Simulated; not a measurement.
# How long does CCSD(T) take for GeH2ClF3?

GeH2ClF3 has 7 atoms, and is taken here as neutral and with spin multiplicity 1. A run at the CCSD(T)/def2-TZVPP level (211 basis functions) needed 41 s, on 8 threads of an Intel Xeon Platinum 8488C (Sapphire Rapids). Every run below took under a minute.

Neighbour distances: Ge–Cl 2.09 Å, Ge–F 1.70 Å, H–H 0.75 Å. No bond of normal length joins GeClF3 and H2, which come within 3.13 Å. The geometry need not be a minimum. Single points, computed with an electronic-structure code. Hardware for each run: 8 threads of an Intel Xeon Platinum 8488C (Sapphire Rapids).

| Method | Basis | Energy (hartree) | Correlation energy (hartree) | HOMO–LUMO gap (eV) | Wall time | Notes |
| --- | --- | --- | --- | --- | --- | --- |
| LDA | def2-TZVPP (211 functions) | −2831.65201 | – | – | 0.55 s |  |
| PBE-D4 | def2-TZVPP (211 functions) | −2837.43393 | – | – | 0.65 s |  |
| B97M-V | def2-TZVPP (211 functions) | −2837.60548 | – | – | 2.1 s |  |
| r²SCAN-D4 | def2-TZVPP (211 functions) | −2838.06328 | – | – | 1.1 s |  |
| HF | STO-3G (44 functions) | −2801.66408 | – | – | 0.15 s |  |
| B3LYP-D4 | def2-TZVPP (211 functions) | −2838.28799 | – | – | 1.0 s |  |
| PBE0-D4 | def2-TZVPP (211 functions) | −2837.52157 | – | 8.88 | 1.2 s |  |
| ωB97M-V | def2-TZVPP (211 functions) | −2838.00780 | – | – | 2.7 s |  |
| B2PLYP | def2-TZVPP (211 functions) | −2837.56995 | – | – | 1.8 s | 17 frozen orbitals |
| MP2 | def2-QZVPP (390 functions) | −2836.27097 | −1.56371 | – | 6.0 s | 17 frozen orbitals |
| RPA@PBE | def2-TZVPP (211 functions) | −2836.38375 | −1.83418 | – | 1.7 s | 17 frozen orbitals |
| CCSD(T) | def2-TZVPP (211 functions) | −2835.89828 | −1.26156 | – | 41 s | 17 frozen orbitals |

On like hardware and at like settings, B2PLYP/def2-TZVPP took about 0.83 times as long as B97M-V/def2-TZVPP, RPA@PBE/def2-TZVPP about 0.81 times and CCSD(T)/def2-TZVPP about 19 times. A ratio under one can come from fewer iterations or a quieter host. No ratio to B97M-V/def2-TZVPP is drawn for MP2/def2-QZVPP, since the runs differ in settings.

The CCSD(T)/def2-TZVPP run was launched with `dft run in.yaml --threads 8 --pin off --events-out ev --progress --plain --max-ram 19148MiB`.

Each time is the wall time of a single run on a host shared with other jobs, which makes it rough. The times of the program are those of a development build of December 2026. Unless noted, its times include a search for a lower state from other starts. The results hold for the settings shown, and need not be converged.
